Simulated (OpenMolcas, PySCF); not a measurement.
# The cost of calculations on C2H2OS

C2H2OS (SMILES O=C1CS1) has 6 atoms, and is taken here as neutral and with spin multiplicity 1.

Neighbour distances: C–S 1.73 to 1.85 Å, C–O 1.18 Å, C–C 1.45 Å, C–H 1.08 Å. Single points, computed with OpenMolcas 26.06. Hardware for each run: 1 thread of an Arm Neoverse V1.

| Method | Basis | Energy (hartree) | Correlation energy (hartree) | HOMO–LUMO gap (eV) | Dipole (D) | Wall time | Notes |
| --- | --- | --- | --- | --- | --- | --- | --- |
| PBE | 6-311G** (92 functions) | −550.50155 | – | 4.29 | 2.41 | 33 s | also forces |
| HF | def2-SVP (70 functions) | −548.99775 | – | 13.94 | 2.97 | 4.8 s | also forces |
| B3LYP | 6-31G* (68 functions) | −550.78502 | – | 6.32 | 2.53 | 20 s | Cartesian functions; also forces |
| PBE0 | def2-SVP (70 functions) | −550.24384 | – | 6.83 | 2.52 | 19 s | also forces |
| MP2 | 6-311G** (92 functions) | −549.89039 | −0.60525 | – | – | 7.8 s | 8 frozen orbitals |
| MP2 | def2-TZVP (142 functions) | −550.02966 | −0.71174 | – | – | 35 s | 8 frozen orbitals |

With matching settings and hardware, PBE0/def2-SVP took about 4.0 times as long as HF/def2-SVP. No ratio to HF/def2-SVP is drawn for B3LYP/6-31G*, MP2/6-311G** or MP2/def2-TZVP, since the runs differ in settings.

Another geometry was used too. Neighbour distances: C–S 1.86 to 1.96 Å, C–O 1.21 Å, C–C 1.45 Å, C–H 1.10 Å. Single point, computed with PySCF 2.14.0. Settings: 6-31+G* (84 functions); Cartesian functions; CCSD(T) (8 frozen orbitals). Result: energy −549.83636 hartree, correlation energy −0.61672 hartree.

A busy host probably lengthened the run of CCSD(T).

The CCSD(T)/6-31+G* run was launched with `OMP_NUM_THREADS=1 python run.py`.

Each time is the wall time of a single run on a host shared with other jobs, which makes it rough. Results belong to these settings; their convergence is not shown here.
